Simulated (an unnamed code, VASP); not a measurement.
How long does PBE0 take for TbSi2?

The system is a crystal of composition TbSi2. A run at the PBE0 level (3 atoms, 5×5×4 k mesh) finished in 40 min in VASP, with 4 MPI ranks on an Intel Xeon Platinum 8488C (Sapphire Rapids).

Starting cell: 3 atoms, space group P6/mmm, edges of 4.070, 4.070 and 4.037 Å, angles of 90°, 90° and 120°, 19.30 Å³ per atom. Relaxation of cell and atoms, computed with the unnamed code. Further output: fields on a grid. Settings: plane waves to 690 eV with PAW (another set); a 12×12×12 k mesh; no spin polarisation; PBE. Result: relaxed volume 19.28 Å³/atom, no gap.

Another cell: 3 atoms, space group P6/mmm, edges of 3.817, 3.817 and 4.152 Å, angles of 90°, 90° and 60°, 17.46 Å³ per atom. Single point with forces, stress and populations, computed with VASP 6.6.1. Settings: plane waves to 520 eV with PAW (Si, Tb); a 5×5×4 k mesh; spin-polarised. PBE0 took 40 min with 4 MPI ranks on an Intel Xeon Platinum 8488C (Sapphire Rapids). Result: no gap, pressure 12.9 GPa, largest force 0.021 eV/Å, net moment 5.78 μB.

The time of PBE0 includes a first step with PBE, which took 70 s.

Each step of the PBE0 run was launched with:
    mpirun -np 4 vasp_std > vasp.out

Times are wall-clock times, each measured once on a shared host, where other jobs can slow it. Some runs may not have reached the lowest state. Results belong to these settings; their convergence is not shown here.
